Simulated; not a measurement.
# The cost of calculations on SrSi11N15

The system is a supercell of composition SrSi11N15 with a charge of +1 per cell. A run at the HSE06 level (27 atoms, 1×1×1 shifted k mesh) finished in 8.7 s, on 8 threads of an Arm Neoverse V2, building on an earlier run. Every run below took under ten seconds.

Cell: 27 atoms, edges of 7.663, 7.663 and 5.852 Å, angles of 90°, 90° and 120°, 11.02 Å³ per atom. Single points with forces, run with an electronic-structure code. Settings: a 1×1×1 shifted k mesh; no spin polarisation. Each one ran with 8 threads of an Arm Neoverse V2.

| Method | Basis | Gap (eV) | Largest force (eV/Å) | Wall time | Notes |
| --- | --- | --- | --- | --- | --- |
| PBE | PAW (an earlier set), 550 eV | 3.01 | 0.017 | 1.9 s |  |
| r²SCAN | PAW (an earlier set), 500 eV | 3.38 | 0.429 | 2.9 s |  |
| HSE06 | PAW (an earlier set), 420 eV | 4.35 | 0.470 | 8.7 s | started from an earlier run; also populations and analysis of states |

No ratio to PBE is drawn for r²SCAN or HSE06, since the runs differ in settings.

The HSE06 run was launched with `dft run input.yaml --threads 8 --pin off --max-ram 19783MiB --backend cpu --events-out ev --progress --plain --runs-dir out`.

Each time is the wall time of a single run on a shared host, where other jobs can slow it. The program was a development build of December 2026, and later builds may differ in speed. Gaps lie between the cell's highest filled and lowest empty level on the k mesh. The 1×1×1 mesh is coarse, and a denser one would cost more. The results hold for the settings shown, and need not be converged.
